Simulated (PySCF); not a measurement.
Timings for C4H9ClO3S: ωB97X-D and PBE0

C4H9ClO3S (SMILES COC(C)CS(=O)(=O)Cl) has 18 atoms, and is taken here as neutral and with spin multiplicity 1. An NMR calculation at the PBE0/pcSseg-1 level (212 basis functions) needed 53 s in PySCF, on 1 thread of an Intel Xeon Platinum 8259CL (Cascade Lake).

Neighbour distances include: S–Cl 2.11 Å, S–O 1.44 to 1.45 Å, C–S 1.80 Å, C–O 1.40 Å. NMR calculations, run with PySCF 2.14.0 (with in-house routines). Settings: pcSseg-1 (212 functions); density fitting. Each one ran with 1 thread of an Intel Xeon Platinum 8259CL (Cascade Lake).

Method   Mean C shielding (ppm)  Mean H shielding (ppm)  HOMO–LUMO gap (eV)  Wall time  Notes
PBE0     126.7                   28.47                   5.88                53 s       continuum solvent, dichloromethane
ωB97X-D  127.4                   28.79                   9.87                70 s

No ratio is drawn from the two times, since the runs differ in settings.

Times are wall-clock times, each measured once on a shared host, where other jobs can slow it. Results belong to these settings; their convergence is not shown here.
